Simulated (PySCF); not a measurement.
# Timings for C4H9BN2: B97-D and PBE0

C4H9BN2 (SMILES CC#CB(N)NC) has 16 atoms, and is taken here as neutral and with spin multiplicity 1. A TDDFT calculation at the PBE0/def2-SVPD level (212 basis functions) finished in 30 s in PySCF, on 1 thread of an Arm Neoverse V2. Every run below took under a minute.

Neighbour distances include: C–N 1.44 Å, C–C 1.20 to 1.45 Å, B–N 1.41 Å, B–C 1.53 Å. TDDFT calculations with polarisability, computed with PySCF 2.14.0 (with in-house routines). Settings: density fitting.
- B97-D (STO-3G, 44 functions; 6 singlets and 5 triplets; Tamm–Dancoff): 6.4 s on 1 thread of an Arm Neoverse V1; lowest singlet excitation 6.75 eV, HOMO–LUMO gap 5.47 eV
- PBE0 (def2-SVPD, 212 functions; 6 singlets and 2 triplets; also fields on a grid): 30 s on 1 thread of an Arm Neoverse V2; lowest singlet excitation 5.65 eV, HOMO–LUMO gap 6.87 eV

No cost ratio is given, since the runs differ in hardware and settings.

Each time is the wall time of a single run on a host shared with other jobs, which makes it rough. Results belong to these settings; their convergence is not shown here.
